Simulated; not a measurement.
# How long does CCSD(T) take for C6H13N?

C6H13N has 20 atoms, and is taken here with a charge of +1 and with spin multiplicity 2. A run at the CCSD(T)/def2-TZVPP level (399 basis functions) took 5.1 min, on one NVIDIA H100 GPU and 2 threads of an AMD EPYC 7R13 (Zen 3). Every run below took under ten minutes.

Neighbour distances: C–N 1.45 to 1.46 Å, C–C 1.51 to 1.53 Å, N–H 1.02 Å, C–H 1.09 to 1.10 Å. Single points, computed with an electronic-structure code. Settings: unrestricted. Each one ran with one NVIDIA H100 GPU and 2 threads of an AMD EPYC 7R13 (Zen 3).

| Method | Basis | Energy (hartree) | Correlation energy (hartree) | Wall time | Notes |
| --- | --- | --- | --- | --- | --- |
| PBE-D4 | def2-TZVPP (399 functions) | −290.64874 | – | 8.5 s |  |
| r²SCAN-D4 | def2-TZVPP (399 functions) | −290.85958 | – | 8.5 s |  |
| B3LYP-D4 | def2-TZVPP (399 functions) | −291.06093 | – | 8.0 s |  |
| PBE0-D4 | def2-TZVPP (399 functions) | −290.69045 | – | 8.5 s |  |
| ωB97M-V | def2-TZVPP (399 functions) | −290.87115 | – | 12 s |  |
| B2PLYP | def2-TZVPP (399 functions) | −290.75216 | – | 11 s | 7 frozen orbitals |
| MP2 | def2-QZVPP (789 functions) | −290.35672 | −1.27379 | 18 s | 7 frozen orbitals |
| CCSD(T) | def2-TZVPP (399 functions) | −290.39517 | −1.32544 | 5.1 min | 7 frozen orbitals |

No ratio to PBE-D4/def2-TZVPP is drawn for the higher levels, because of different settings or searches for a lower state.

The CCSD(T)/def2-TZVPP run was launched with `dft run in.yaml --threads 2 --pin off --events-out ev --progress --plain --max-ram 32768MiB --backend cuda --devices 0, --max-vram 18GiB`.

Each time is the wall time of a single run on a host shared with other jobs, which makes it rough. Other jobs may have used the GPU too. The program was a development build of December 2026, and later builds may differ in speed. Unless noted, its times include a search for a lower state from other starts. Results belong to these settings; their convergence is not shown here.
